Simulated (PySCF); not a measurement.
# What WP04 and PBE0 cost for C5H14AsGa

C5H14AsGa (SMILES [AsH3+][GaH2-][CH]1CCCC1) has 21 atoms, and is taken here as neutral and with spin multiplicity 1. An NMR calculation at the PBE0/pcSseg-1 level (237 basis functions) finished in 2.5 min in PySCF, on 1 thread of an Intel Xeon at 2.5 GHz. Every run below took under five minutes.

Neighbour distances include: Ga–As 2.68 Å, Ga–C 1.99 Å, C–C 1.53 to 1.55 Å, As–H 1.51 Å. NMR calculations, run with PySCF 2.14.0 (with in-house routines). Settings: pcSseg-1 (237 functions); density fitting. Each one ran with 1 thread of an Intel Xeon at 2.5 GHz.

| Method | Mean C shielding (ppm) | Mean H shielding (ppm) | HOMO–LUMO gap (eV) | Wall time | Notes |
| --- | --- | --- | --- | --- | --- |
| PBE0 | 155.0 | 29.05 | 7.15 | 2.5 min | continuum solvent, water |
| WP04 | 139.4 | 29.58 | 6.10 | 2.5 min |  |

No ratio is drawn from the two times, since the runs differ in settings.

Times are wall-clock times, each measured once on a shared host, where other jobs can slow it. The results hold for the settings shown, and need not be converged.
